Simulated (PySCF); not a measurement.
# The cost of calculations on C4H9F3N

C4H9F3N (SMILES C[NH+](C)CC(F)(F)F) has 17 atoms, and is taken here with a charge of +1 and with spin multiplicity 1. A run at the ωB97X-D3(BJ)/def2-TZVP level (302 basis functions) finished in 48 s in PySCF, on 1 thread of an Arm Neoverse N1. Every run below took under a minute.

Neighbour distances include: C–F 1.31 to 1.34 Å, C–N 1.49 Å, C–C 1.52 Å, N–H 1.03 Å. Single points, run with PySCF 2.14.0 (with in-house routines). Settings: density fitting. Each run used 1 thread of an Arm Neoverse N1.
- r²SCAN-D3(BJ) (aug-cc-pVDZ, 265 functions): 54 s; energy −511.69630 hartree, HOMO–LUMO gap 9.30 eV
- ωB97X-D3(BJ) (def2-TZVP, 302 functions; continuum solvent, dichloromethane): 48 s; energy −512.30919 hartree, HOMO–LUMO gap 16.28 eV

No cost ratio is given, since the runs differ in settings.

Each time is the wall time of a single run on a shared host, where other jobs can slow it. Results belong to these settings; their convergence is not shown here.
